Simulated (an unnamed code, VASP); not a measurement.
How long does HSE06 take for AlB3As4?

The system is a crystal of composition AlB3As4. A run at the HSE06 level (8 atoms, 4×4×4 k mesh) took 68 s in the unnamed code, on 4 threads of an Arm Neoverse V1. Every run below took under ten minutes.

Cell: 8 atoms, space group P-43m, edges of 5.038 Å, angles of 90°, 15.99 Å³ per atom. Single points with forces, stress and bands on a path, run with the unnamed code. Settings: no spin polarisation. Hardware for each run: 4 threads of an Arm Neoverse V1.

Method  Basis        k mesh  Gap (eV)  Pressure (GPa)  Largest force (eV/Å)  Wall time
PBE     PAW, 420 eV  6×6×6   0.90      1.9             0.150                 7.8 s
r²SCAN  PAW, 500 eV  6×6×6   1.12      0.0             0.005                 7.9 s
HSE06   PAW, 420 eV  4×4×4   1.57      −0.8            0.119                 68 s
PBE0    PAW, 420 eV  4×4×4   2.23      −0.9            0.114                 72 s

No ratio to PBE is drawn for r²SCAN, HSE06 or PBE0, since the runs differ in settings.

Starting cell: 8 atoms, space group P-43m, edges of 5.067 Å, angles of 90°, 16.26 Å³ per atom. Relaxation of cell and atoms, run with VASP 6.6.1. Settings: plane waves to 550 eV with PAW (Al, As, B); a 4×4×4 k mesh; no spin polarisation; r²SCAN. Result: relaxed volume 15.99 Å³/atom, gap 1.13 eV.

r²SCAN includes a first relaxation with PBE.

The HSE06 run was launched with:
    dft run input.yaml --threads 4 --pin off --max-ram 6451MiB --backend cpu --events-out ev --progress --plain --runs-dir out

Each time is the wall time of a single run on a shared host, where other jobs can slow it. The unnamed code was a development build of December 2026, and later builds may differ in speed. Gaps are read on the k mesh, which can miss the band edges. Results belong to these settings; their convergence is not shown here.
